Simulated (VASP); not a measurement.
# How long does r²SCAN take for B?

The system is a crystal of composition B. A relaxation of cell and atoms at the r²SCAN level (4 atoms, 8×8×4 k mesh) finished in 15 min in VASP, with 1 MPI rank on an Intel Xeon Platinum 8488C (Sapphire Rapids).

Starting cell: 4 atoms, space group Cmce, edges of 2.419, 2.419 and 5.442 Å, angles of 90°, 90° and 66.9°, 7.33 Å³ per atom. Relaxations of cell and atoms, run with VASP 6.6.1. Settings: plane waves to 600 eV with PAW (B); an 8×8×4 k mesh; no spin polarisation.

| Method | Relaxed volume (Å³/atom) | Gap (eV) | Wall time | Hardware |
| --- | --- | --- | --- | --- |
| PBE | 6.75 | none | 4.8 min | 1 MPI rank, Intel Xeon Platinum 8259CL (Cascade Lake) |
| PBEsol | 6.65 | none | 1.7 min | 1 MPI rank, Intel Xeon 6975P-C (Granite Rapids) |
| r²SCAN | 6.76 | none | 15 min | 1 MPI rank, Intel Xeon Platinum 8488C (Sapphire Rapids) |

No ratio to PBE is drawn for r²SCAN, since the runs differ in hardware. The cell relaxes to 6.76 Å³ per atom with r²SCAN, against 6.65 with PBEsol. The time of r²SCAN includes a first step with PBE, which took 10 s.

Each step of the r²SCAN run was launched with `mpirun -np 1 vasp_std > vasp.out`.

Times are wall-clock times, each measured once on a shared host, where other jobs can slow it. The results hold for the settings shown, and need not be converged.
